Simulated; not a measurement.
# C2H2BrNO: results and run times by method

C2H2BrNO has 7 atoms, and is taken here as neutral and with spin multiplicity 1. A run at the CCSD(T)/def2-TZVPP level (200 basis functions) finished in 68 s, on 4 threads of an Intel Xeon Platinum 8375C (Ice Lake). Every run below took under five minutes.

Neighbour distances include: C–Br 1.85 Å, C–O 1.35 to 1.47 Å, C–N 1.28 to 1.46 Å, C–C 1.82 Å. Single points, run with an electronic-structure code. Each run used 4 threads of an Intel Xeon Platinum 8375C (Ice Lake).

| Method | Basis | Energy (hartree) | Correlation energy (hartree) | HOMO–LUMO gap (eV) | Dipole (D) | Wall time | Notes |
| --- | --- | --- | --- | --- | --- | --- | --- |
| LDA | def2-TZVPP (200 functions) | −2776.34639 | – | 5.60 | – | 1.3 s |  |
| revPBE-D4 | def2-TZVPP (200 functions) | −2781.31451 | – | 5.65 | – | 1.4 s |  |
| B97M-V | def2-TZVPP (200 functions) | −2781.07771 | – | 6.24 | – | 5.5 s |  |
| r²SCAN-D4 | def2-TZVPP (200 functions) | −2781.44650 | – | 6.09 | 1.51 | 3.0 s | also forces |
| HSE06-D4 | def2-TZVPP (200 functions) | −2781.03962 | – | 7.17 | – | 3.2 s |  |
| PBE0-D4 | def2-TZVPP (200 functions) | −2781.04527 | – | 7.95 | – | 2.5 s |  |
| r²SCAN0-D4 | def2-TZVPP (200 functions) | −2781.41145 | – | 8.25 | – | 4.6 s |  |
| B2PLYP | def2-TZVPP (200 functions) | −2781.03026 | – | – | – | 5.0 s | 13 frozen orbitals |
| MP2 | def2-QZVPP (377 functions) | −2780.09147 | −1.39222 | – | – | 20 s | 13 frozen orbitals |
| RPA@PBE | def2-TZVPP (200 functions) | −2780.12908 | −1.55063 | – | – | 3.3 s | 13 frozen orbitals |
| CCSD(T) | def2-TZVPP (200 functions) | −2779.71852 | −1.07775 | – | – | 68 s | 13 frozen orbitals |

At the same numerical settings on the same kind of machine, B2PLYP/def2-TZVPP took about 3.9 times as long as LDA/def2-TZVPP, RPA@PBE/def2-TZVPP about 2.5 times and CCSD(T)/def2-TZVPP about 52 times. No ratio to LDA/def2-TZVPP is drawn for r²SCAN-D4/def2-TZVPP or MP2/def2-QZVPP, since the runs differ in settings.

The CCSD(T)/def2-TZVPP run was launched with `dft run in.yaml --threads 4 --pin off --events-out ev --progress --plain --max-ram 10444MiB`.

Each time is the wall time of a single run on a host shared with other jobs, which makes it rough. The program was a development build of December 2026, and later builds may differ in speed. Unless noted, its times include a search for a lower state from other starts. Results belong to these settings; their convergence is not shown here.
